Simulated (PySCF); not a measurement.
# C7H12: results and run times by method

C7H12 (SMILES C=C=C(C)C(C)C) has 19 atoms, and is taken here as neutral and with spin multiplicity 1. An NMR calculation at the PBE0/pcSseg-1 level (179 basis functions) finished in 19 s in PySCF, on 1 thread of an Arm Neoverse V2. Every run below took under a minute.

Neighbour distances: C–C 1.30 to 1.53 Å, C–H 1.08 to 1.10 Å. NMR calculations with field gradients, computed with PySCF 2.14.0 (with in-house routines). Settings: pcSseg-1 (179 functions); density fitting. Hardware for each run: 1 thread of an Arm Neoverse V2.

| Method | Mean C shielding (ppm) | Mean H shielding (ppm) | HOMO–LUMO gap (eV) | Wall time |
| --- | --- | --- | --- | --- |
| OLYP | 112.1 | 29.75 | 5.38 | 30 s |
| PBE0 | 113.3 | 29.73 | 7.49 | 19 s |

No cost ratio is given, since the runs differ in settings.

Times are wall-clock times, each measured once on a shared host, where other jobs can slow it. The results hold for the settings shown, and need not be converged.
